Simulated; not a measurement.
Ge3H7OF at 11 levels of theory: results, times and hardware

Ge3H7OF has 12 atoms, and is taken here as neutral and with spin multiplicity 1. A run at the CCSD(T)/def2-TZVPP level (304 basis functions) finished in 18 s, on one NVIDIA H100 GPU and 4 threads of an AMD EPYC 7R13 (Zen 3). Every run below took under a minute.

Neighbour distances include: Ge–Ge 2.43 to 2.44 Å, Ge–F 1.76 Å, Ge–O 1.78 Å, Ge–H 1.53 to 1.54 Å. The geometry need not be a minimum. Single points, computed with an electronic-structure code. Each run used one NVIDIA H100 GPU and 4 threads of an AMD EPYC 7R13 (Zen 3).

Method     Basis                       Energy (hartree)  Correlation energy (hartree)  HOMO–LUMO gap (eV)  Wall time  Notes
BLYP-D4    def2-TZVPP (304 functions)  −6410.60034       –                             –                   3.2 s
PBE-D4     def2-TZVPP (304 functions)  −6409.32440       –                             –                   3.3 s
B97M-V     def2-TZVPP (304 functions)  −6409.22633       –                             –                   4.7 s
r²SCAN-D4  def2-TZVPP (304 functions)  −6410.34526       –                             –                   3.5 s
B3LYP-D4   def2-TZVPP (304 functions)  −6410.60827       –                             –                   3.4 s
PBE0-D4    def2-TZVPP (304 functions)  −6409.48937       –                             7.12                3.9 s
ωB97M-V    def2-TZVPP (304 functions)  −6410.03140       –                             –                   8.0 s
B2PLYP     def2-TZVPP (304 functions)  −6409.23463       –                             –                   4.9 s      29 frozen orbitals
MP2        def2-QZVPP (591 functions)  −6406.87860       −2.10667                      –                   9.1 s      29 frozen orbitals
RPA@PBE    def2-TZVPP (304 functions)  −6406.50931       −1.98814                      –                   4.9 s      29 frozen orbitals
CCSD(T)    def2-TZVPP (304 functions)  −6405.97762       −1.34098                      –                   18 s       29 frozen orbitals

No ratio to PBE-D4/def2-TZVPP is drawn for the higher levels, because of different settings or a GPU on a shared host.

The CCSD(T)/def2-TZVPP run was launched with:
    dft run in.yaml --threads 4 --pin off --events-out ev --progress --plain --max-ram 63488MiB --backend cuda --devices 0, --max-vram 37GiB

Times are wall-clock times, each measured once on a host shared with other jobs, which makes it rough. Other jobs may have used the GPU too. The program was a development build of December 2026, and later builds may differ in speed. Unless noted, its times include a search for a lower state from other starts. The results hold for the settings shown, and need not be converged.
